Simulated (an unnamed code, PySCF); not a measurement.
# The cost of calculations on NH2O

NH2O has 4 atoms, and is taken here with a charge of +1 and with spin multiplicity 3, which need not be its ground state. A run at the CCSDT(Q)/cc-pVTZ level (88 basis functions) needed 15 s in the unnamed code, on one NVIDIA H100 GPU and 2 threads of an AMD EPYC 7R13 (Zen 3).

Neighbour distances: N–O 1.35 Å, O–H 0.96 Å, N–H 1.03 Å. Single points, computed with the unnamed code. Settings: unrestricted.

| Method | Basis | Energy (hartree) | Correlation energy (hartree) | Wall time | Hardware | Notes |
| --- | --- | --- | --- | --- | --- | --- |
| PBE | cc-pVTZ (88 functions) | −130.57853 | – | 1.9 s | 1 × NVIDIA H100 + 2 threads, AMD EPYC 7R13 (Zen 3) |  |
| r²SCAN | cc-pVTZ (88 functions) | −130.65195 | – | 1.4 s | 1 × NVIDIA H100 + 2 threads, AMD EPYC 7R13 (Zen 3) |  |
| HF | cc-pVTZ (88 functions) | −130.05922 | – | 0.40 s | 1 thread, AMD EPYC 7R13 (Zen 3) |  |
| B3LYP | cc-pVTZ (88 functions) | −130.71191 | – | 1.6 s | 1 × NVIDIA H100 + 2 threads, AMD EPYC 7R13 (Zen 3) |  |
| PBE0 | cc-pVTZ (88 functions) | −130.57078 | – | 1.4 s | 1 × NVIDIA H100 + 2 threads, AMD EPYC 7R13 (Zen 3) |  |
| ωB97M-V | cc-pVTZ (88 functions) | −130.66459 | – | 3.1 s | 1 × NVIDIA H100 + 2 threads, AMD EPYC 7R13 (Zen 3) |  |
| B2PLYP | cc-pVTZ (88 functions) | −130.62128 | – | 2.0 s | 1 × NVIDIA H100 + 2 threads, AMD EPYC 7R13 (Zen 3) | 2 frozen orbitals |
| RPA@PBE | cc-pVTZ (88 functions) | −130.67435 | −0.65256 | 2.4 s | 1 × NVIDIA H100 + 2 threads, AMD EPYC 7R13 (Zen 3) | 2 frozen orbitals |
| CCSD(T) | cc-pVTZ (88 functions) | −130.48038 | −0.42115 | 3.5 s | 1 × NVIDIA H100 + 2 threads, AMD EPYC 7R13 (Zen 3) | 2 frozen orbitals |
| CCSD(T) | def2-QZVPP (174 functions) | −130.51710 | −0.44632 | 17 s | 4 threads, Intel Xeon Platinum 8259CL (Cascade Lake) | 2 frozen orbitals |
| CCSDT(Q) | cc-pVTZ (88 functions) | −130.48244 | −0.42322 | 15 s | 1 × NVIDIA H100 + 2 threads, AMD EPYC 7R13 (Zen 3) | 2 frozen orbitals |

No ratio to PBE/cc-pVTZ is drawn for the higher levels, because of different hardware or settings or searches for a lower state. CCSDT(Q)/cc-pVTZ lies 2.06 millihartree below CCSD(T)/cc-pVTZ. A busy host probably lengthened several of these runs.

Another geometry was used too. Neighbour distances: N–O 1.34 Å, O–H 0.97 Å, N–H 1.03 Å. Single points, run with PySCF 2.14.0 (with in-house routines). Settings: unrestricted.

| Method | Basis | Energy (hartree) | Correlation energy (hartree) | Hardware | Notes |
| --- | --- | --- | --- | --- | --- |
| PBE-D3(BJ) | ma-def2-TZVP (82 functions) | −130.56836 | – | 1 thread, Arm Neoverse N1 | density fitting |
| HF | jun-cc-pV(T+d)Z (106 functions) | −130.04919 | – | 1 thread, Arm Neoverse V2 | density fitting |
| B3LYP-D3(BJ) | ma-def2-TZVP (82 functions) | −130.70173 | – | 1 thread, Arm Neoverse N1 | density fitting |
| MP2 | jun-cc-pV(T+d)Z (106 functions) | −130.43117 | −0.38195 | 1 thread, Arm Neoverse V2 | 2 frozen orbitals |
| CCSD(T) | jun-cc-pV(T+d)Z (106 functions) | −130.46838 | −0.41916 | 1 thread, Arm Neoverse V2 | 2 frozen orbitals |

No ratio to PBE-D3(BJ)/ma-def2-TZVP is drawn for B3LYP-D3(BJ)/ma-def2-TZVP, MP2/jun-cc-pV(T+d)Z or CCSD(T)/jun-cc-pV(T+d)Z, because of different hardware or settings or a very short run. MP2/jun-cc-pV(T+d)Z gives 91 % of the correlation energy of CCSD(T)/jun-cc-pV(T+d)Z. The T1 diagnostic reaches 0.059, so coupled cluster is less dependable here than usual.

The CCSDT(Q)/cc-pVTZ run was launched with `dft run in.yaml --threads 2 --pin off --events-out ev --progress --plain --max-ram 16896MiB --backend cuda --devices 0, --max-vram 18GiB`.

Times are wall-clock times, each measured once on a host shared with other jobs, which makes it rough. Other jobs may have used the GPU too. The unnamed code was a development build of December 2026, and later builds may differ in speed. Unless noted, its times include a search for a lower state from other starts. The results hold for the settings shown, and need not be converged.
